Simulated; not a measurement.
# What HF and r²SCAN cost for C5H10OSi

C5H10OSi (SMILES C=CC1COC1[SiH3]) has 17 atoms, and is taken here as neutral and with spin multiplicity 1. A run at the r²SCAN-D4/def2-SVP level (152 basis functions) took 6.0 s, on 2 threads of an Intel Xeon at 2.5 GHz (Skylake/Cascade Lake).

Neighbour distances include: Si–C 1.90 Å, C–O 1.42 to 1.45 Å, C–C 1.32 to 1.55 Å, Si–H 1.46 to 1.47 Å. Single points, computed with an electronic-structure code. Each run used 2 threads of an Intel Xeon at 2.5 GHz (Skylake/Cascade Lake).

| Method | Basis | Energy (hartree) | HOMO–LUMO gap (eV) | Wall time | Notes |
| --- | --- | --- | --- | --- | --- |
| r²SCAN-D4 | def2-SVP (152 functions) | −560.70439 | 4.94 | 6.0 s | no search from other starts |
| HF | STO-3G (49 functions) | −552.24553 | – | 0.94 s |  |

No ratio is drawn from the two times, since the runs differ in settings.

The r²SCAN-D4/def2-SVP run was launched with `dft run input.yaml --threads 2 --pin off --max-ram 5220MiB --events-out events.jsonl --progress --plain --runs-dir runs`.

Times are wall-clock times, each measured once on a shared host, where other jobs can slow it. The program was a development build of December 2026, and later builds may differ in speed. Unless noted, its times include a search for a lower state from other starts. The results hold for the settings shown, and need not be converged.
